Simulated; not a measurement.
# Timings for B16P16F: PBE, HSE06 and more

The system is a supercell of composition B16P16F with a charge of −1 per cell. A run at the HSE06 level (33 atoms, 1×1×1 shifted k mesh) finished in 6.0 s, on 8 threads of an Intel Xeon 6975P-C (Granite Rapids). Every run below took under ten seconds.

Cell: 33 atoms, edges of 7.878 Å, angles of 109.5°, 11.40 Å³ per atom. Single points with forces, run with an electronic-structure code. Settings: no spin polarisation. Each run used 8 threads of an Intel Xeon 6975P-C (Granite Rapids).
- LDA (plane waves to 420 eV with PAW (an earlier set); 1×1×1 shifted mesh): 0.86 s; gap 3.04 eV, largest force 0.086 eV/Å
- PBE (plane waves to 420 eV with PAW (an earlier set); 2×2×2 shifted mesh): 2.9 s; gap 1.94 eV, largest force 0.140 eV/Å
- r²SCAN (plane waves to 500 eV with PAW (an earlier set); 1×1×1 shifted mesh): 1.8 s; gap 3.39 eV, largest force 0.033 eV/Å
- HSE06 (plane waves to 420 eV with PAW (an earlier set); 1×1×1 shifted mesh): 6.0 s; gap 4.11 eV, largest force 0.089 eV/Å

No ratio to PBE is drawn for r²SCAN or HSE06, since the runs differ in settings. From LDA to HSE06 the gap goes from 3.04 to 4.11 eV.

The HSE06 run was launched with `dft run input.yaml --threads 8 --pin off --max-ram 18841MiB --backend cpu --events-out ev --progress --plain --runs-dir out`.

Times are wall-clock times, each measured once on a host shared with other jobs, which makes it rough. The times of the program are those of a development build of December 2026. Gaps lie between the cell's highest filled and lowest empty level on the k mesh. The 1×1×1 mesh is coarse, and a denser one would cost more. The results hold for the settings shown, and need not be converged.
